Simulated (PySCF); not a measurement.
C5H9N: results and run times by method

C5H9N (SMILES CCC1N=C1C) has 15 atoms, and is taken here as neutral and with spin multiplicity 1. An NMR calculation at the PBE0/pcSseg-1 level (147 basis functions) finished in 14 s in PySCF, on 1 thread of an Arm Neoverse V1.

Neighbour distances: C–N 1.26 to 1.50 Å, C–C 1.45 to 1.53 Å, C–H 1.09 Å. NMR calculations, run with PySCF 2.14.0 (with in-house routines). Settings: pcSseg-1 (147 functions); density fitting. Hardware for each run: 1 thread of an Arm Neoverse V1.

Method   Mean C shielding (ppm)  Mean H shielding (ppm)  HOMO–LUMO gap (eV)  Wall time  Notes
BLYP     120.0                   30.11                   4.67                26 s       also field gradients and a triplet excitation
PBE0     130.3                   30.04                   7.15                14 s       also field gradients
ωB97X-D  130.5                   30.17                   10.92               17 s

No ratio to BLYP is drawn for PBE0 or ωB97X-D, since the runs differ in settings.

Each time is the wall time of a single run on a shared host, where other jobs can slow it. The results hold for the settings shown, and need not be converged.
